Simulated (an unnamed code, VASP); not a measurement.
# The cost of calculations on Ga4Sb3N

The system is a crystal of composition Ga4Sb3N. A run at the HSE06 level (8 atoms, 4×4×2 k mesh) finished in 3.8 min in the unnamed code, on 4 threads of an Arm Neoverse V2.

Cell: 8 atoms, space group Cm, edges of 6.974, 6.974 and 7.120 Å, angles of 99.9°, 99.9° and 33.8°, 23.66 Å³ per atom. Single points with forces, stress and bands on a path, run with the unnamed code. Settings: no spin polarisation. Each run used 4 threads of an Arm Neoverse V2.

| Method | Basis | k mesh | Gap (eV) | Pressure (GPa) | Largest force (eV/Å) | Wall time |
| --- | --- | --- | --- | --- | --- | --- |
| PBE | PAW, 420 eV | 6×6×4 | none | 2.3 | 0.192 | 23 s |
| r²SCAN | PAW, 500 eV | 6×6×4 | none | 0.0 | 0.004 | 31 s |
| HSE06 | PAW, 420 eV | 4×4×2 | none | 0.0 | 0.171 | 3.8 min |

No ratio to PBE is drawn for r²SCAN or HSE06, since the runs differ in settings. A busy host probably lengthened the runs of PBE, r²SCAN and HSE06.

Starting cell: 8 atoms, space group Cm, edges of 8.056, 8.056 and 6.971 Å, angles of 117.8°, 117.8° and 29.7°, 24.57 Å³ per atom. Relaxation of cell and atoms, computed with VASP 6.6.1. Settings: plane waves to 600 eV with PAW (Ga_d, N, Sb); a 6×6×4 k mesh; no spin polarisation; r²SCAN. Result: relaxed volume 23.76 Å³/atom, no gap.

The HSE06 run was launched with `dft run input.yaml --threads 4 --pin off --max-ram 6451MiB --backend cpu --events-out ev --progress --plain --runs-dir out`.

Times are wall-clock times, each measured once on a host shared with other jobs, which makes it rough. The times of the unnamed code are those of a development build of December 2026. Results belong to these settings; their convergence is not shown here.
